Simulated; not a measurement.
# Timings for C5H7FN2Si: r²SCAN, CCSD(T) and more

C5H7FN2Si (SMILES C[SiH2]c1ncncc1F) has 16 atoms, and is taken here as neutral and with spin multiplicity 1. A run at the CCSD(T)/def2-SVP level (165 basis functions) needed 77 s, on 4 threads of an Arm Neoverse V1. Every run below took under five minutes.

Neighbour distances include: Si–C 1.88 to 1.91 Å, C–F 1.34 Å, C–N 1.33 to 1.35 Å, C–C 1.39 to 1.40 Å. Single points, run with an electronic-structure code. Each run used 4 threads of an Arm Neoverse V1.
- MP2 (def2-TZVPP, 388 functions; 13 frozen orbitals): 19 s; energy −692.39752 hartree, correlation energy −1.55390 hartree
- CCSD(T) (def2-SVP, 165 functions; 13 frozen orbitals): 77 s; energy −691.63292 hartree, correlation energy −1.35598 hartree

No cost ratio is given, since the runs differ in settings.

Another geometry was used too. Neighbour distances include: Si–C 1.89 to 1.90 Å, C–F 1.35 Å, C–N 1.32 to 1.33 Å, C–C 1.38 to 1.39 Å. Single point, computed with an electronic-structure code. Settings: def2-SVP (165 functions); no search from other starts. r²SCAN-D4 took 2.8 s on 4 threads of an Arm Neoverse V1. Result: energy −692.94337 hartree.

The CCSD(T)/def2-SVP run was launched with `dft run input.yaml --threads 4 --pin off --max-ram 7830MiB --events-out events.jsonl --progress --plain --runs-dir runs`.

Times are wall-clock times, each measured once on a shared host, where other jobs can slow it. The program was a development build of December 2026, and later builds may differ in speed. Unless noted, its times include a search for a lower state from other starts. The results hold for the settings shown, and need not be converged.
